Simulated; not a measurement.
What r²SCAN and CCSD(T) cost for CH4AlO

CH4AlO (SMILES [CH2]1[O][AlH2-]1) has 7 atoms, and is taken here with a charge of −1 and with spin multiplicity 1. A run at the CCSD(T)/def2-SVPD level (99 basis functions) needed 5.7 s, on 1 thread of an Arm Neoverse V2. Every run below took under ten seconds.

Neighbour distances include: Al–O 1.81 Å, Al–C 1.94 Å, C–O 1.45 Å, Al–H 1.63 Å. Single points, run with an electronic-structure code. Each one ran with 1 thread of an Arm Neoverse V2.

Method   Basis                        Energy (hartree)  Correlation energy (hartree)  HOMO–LUMO gap (eV)  Wall time  Notes
PBE0     def2-TZVPD (156 functions)   −357.99489        –                             4.40                3.6 s      also forces
MP2      def2-TZVPPD (193 functions)  −357.54710        −0.52238                      –                   3.0 s      7 frozen orbitals
CCSD(T)  def2-SVPD (99 functions)     −357.29205        −0.48180                      –                   5.7 s      7 frozen orbitals

No ratio to PBE0/def2-TZVPD is drawn for MP2/def2-TZVPPD or CCSD(T)/def2-SVPD, since the runs differ in settings.

Another geometry was used too. Neighbour distances include: Al–O 1.71 Å, Al–C 1.95 Å, C–O 1.53 Å, Al–H 1.59 Å. Single point, run with an electronic-structure code. Settings: def2-SVPD (99 functions); no search from other starts. r²SCAN-D4 took 1.7 s on 1 thread of an Arm Neoverse V2. Result: energy −357.93522 hartree.

The CCSD(T)/def2-SVPD run was launched with:
    dft run input.yaml --threads 1 --pin off --max-ram 2610MiB --events-out events.jsonl --progress --plain --runs-dir runs

Each time is the wall time of a single run on a host shared with other jobs, which makes it rough. The times of the program are those of a development build of December 2026. Unless noted, its times include a search for a lower state from other starts. The results hold for the settings shown, and need not be converged.
